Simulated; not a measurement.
CH4O3Si at 2 levels of theory: results, times and hardware

CH4O3Si (SMILES O=C(O)O[SiH3]) has 9 atoms, and is taken here as neutral and with spin multiplicity 3, which need not be its ground state. A run at the RPA@HF/def2-SVPD level (145 basis functions) needed 64 s, on 2 threads of an Arm Neoverse V1. Every run below took under five minutes.

Neighbour distances: Si–O 1.69 Å, C–O 1.20 to 1.33 Å, Si–H 1.48 Å, O–H 0.97 Å. Single points, computed with an electronic-structure code. Hardware for each run: 2 threads of an Arm Neoverse V1.

Method   Basis                      Energy (hartree)  Correlation energy (hartree)  Dipole (D)  Wall time  Notes
ωB97X-V  STO-3G (33 functions)      −548.39064        –                             1.27        12 s       unrestricted; also forces
RPA@HF   def2-SVPD (145 functions)  −554.17915        −0.89407                      –           64 s       no frozen orbitals; restricted open-shell

No cost ratio is given, since the runs differ in settings.

The RPA@HF/def2-SVPD run was launched with:
    dft run in.yaml --threads 2 --pin off --events-out ev --progress --plain --max-ram 4352MiB

Each time is the wall time of a single run on a shared host, where other jobs can slow it. The times of the program are those of a development build of December 2026. Unless noted, its times include a search for a lower state from other starts. The results hold for the settings shown, and need not be converged.
